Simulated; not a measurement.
# CH5AsSSi at 2 levels of theory: results, times and hardware

CH5AsSSi has 9 atoms, and is taken here as neutral and with spin multiplicity 1. A run at the PBE0-D4/def2-SVP level (107 basis functions) needed 4.6 s, on 1 thread of an Arm Neoverse V2.

Neighbour distances include: Si–As 2.32 Å, C–As 2.05 Å, Si–C 1.87 Å, As–H 1.53 Å. No bond of normal length joins HS and CH4AsSi, which come within 2.68 Å. Single point with forces, computed with an electronic-structure code. Settings: def2-SVP (107 functions). PBE0-D4 took 4.6 s on 1 thread of an Arm Neoverse V2. Result: energy −2963.45347 hartree, dipole 2.71 D.

Another geometry was used too. Neighbour distances include: Si–As 2.35 Å, C–As 2.08 Å, Si–C 1.88 Å, As–H 1.55 Å. No bond of normal length joins HS and CH4AsSi, which come within 2.44 Å. Single point with forces, run with an electronic-structure code. Settings: def2-SVP (107 functions). PBE-D4 took 6.0 s on 1 thread of an Arm Neoverse N1. Result: energy −2963.35924 hartree, dipole 2.21 D.

The PBE0-D4 run was launched with `dft run input.yaml --threads 1 --pin off --max-ram 2560MiB --backend cpu --events-out ev --progress --plain --runs-dir out`.

Each time is the wall time of a single run on a host shared with other jobs, which makes it rough. The times of the program are those of a development build of December 2026. Unless noted, its times include a search for a lower state from other starts. The results hold for the settings shown, and need not be converged.
